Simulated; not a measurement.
# C5H8BN: results and run times by method

C5H8BN (SMILES CB1C=CC=C1N) has 15 atoms, and is taken here as neutral and with spin multiplicity 1. A run at the CCSD(T)/def2-SVP level (138 basis functions) finished in 15 s, on 2 threads of an Intel Xeon 6975P-C (Granite Rapids).

Neighbour distances include: C–N 1.35 Å, C–C 1.37 to 1.47 Å, B–C 1.53 to 1.65 Å, N–H 1.01 Å. Single points, run with an electronic-structure code. Hardware for each run: 2 threads of an Intel Xeon 6975P-C (Granite Rapids).

| Method | Basis | Energy (hartree) | Correlation energy (hartree) | Wall time | Notes |
| --- | --- | --- | --- | --- | --- |
| MP2 | def2-TZVPP (329 functions) | −274.30001 | −1.10547 | 10 s | 7 frozen orbitals |
| CCSD(T) | def2-SVP (138 functions) | −273.89772 | −1.00318 | 15 s | 7 frozen orbitals |

No cost ratio is given, since the runs differ in settings.

Another geometry was used too. Neighbour distances include: C–N 1.37 Å, C–C 1.35 to 1.46 Å, B–C 1.54 to 1.62 Å, N–H 1.01 Å. Single point, run with an electronic-structure code. Settings: def2-SVP (138 functions); no search from other starts. r²SCAN-D4 took 1.2 s on 2 threads of an Intel Xeon 6975P-C (Granite Rapids). Result: energy −274.54311 hartree, HOMO–LUMO gap 1.40 eV.

The CCSD(T)/def2-SVP run was launched with `dft run input.yaml --threads 2 --pin off --max-ram 5220MiB --events-out events.jsonl --progress --plain --runs-dir runs`.

Times are wall-clock times, each measured once on a host shared with other jobs, which makes it rough. The times of the program are those of a development build of December 2026. Unless noted, its times include a search for a lower state from other starts. The results hold for the settings shown, and need not be converged.
